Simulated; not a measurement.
# The cost of calculations on C4H5FGeS

C4H5FGeS (SMILES Fc1scc[c]1[GeH3]) has 12 atoms, and is taken here as neutral and with spin multiplicity 1. A run at the CCSD(T)/def2-SVP level (145 basis functions) needed 71 s, on 2 threads of an Arm Neoverse V1. Every run below took under five minutes.

Neighbour distances include: Ge–C 1.95 Å, C–S 1.74 Å, C–F 1.33 Å, C–C 1.37 to 1.44 Å. Single points, run with an electronic-structure code. Hardware for each run: 2 threads of an Arm Neoverse V1.
- MP2 (def2-TZVPP, 315 functions; 19 frozen orbitals): 20 s; energy −2728.10115 hartree, correlation energy −1.31262 hartree
- CCSD(T) (def2-SVP, 145 functions; 19 frozen orbitals): 71 s; energy −2727.23579 hartree, correlation energy −1.14765 hartree

No ratio is drawn from the two times, since the runs differ in settings.

Another geometry was used too. Neighbour distances include: Ge–C 1.94 Å, C–S 1.72 to 1.73 Å, C–F 1.34 Å, C–C 1.35 to 1.42 Å. Single point, computed with an electronic-structure code. Settings: def2-SVP (145 functions); no search from other starts. r²SCAN-D4 took 4.2 s on 2 threads of an Arm Neoverse V1. Result: energy −2729.69841 hartree, HOMO–LUMO gap 4.73 eV.

The CCSD(T)/def2-SVP run was launched with `dft run input.yaml --threads 2 --pin off --max-ram 5220MiB --events-out events.jsonl --progress --plain --runs-dir runs`.

Each time is the wall time of a single run on a shared host, where other jobs can slow it. The times of the program are those of a development build of December 2026. Unless noted, its times include a search for a lower state from other starts. The results hold for the settings shown, and need not be converged.
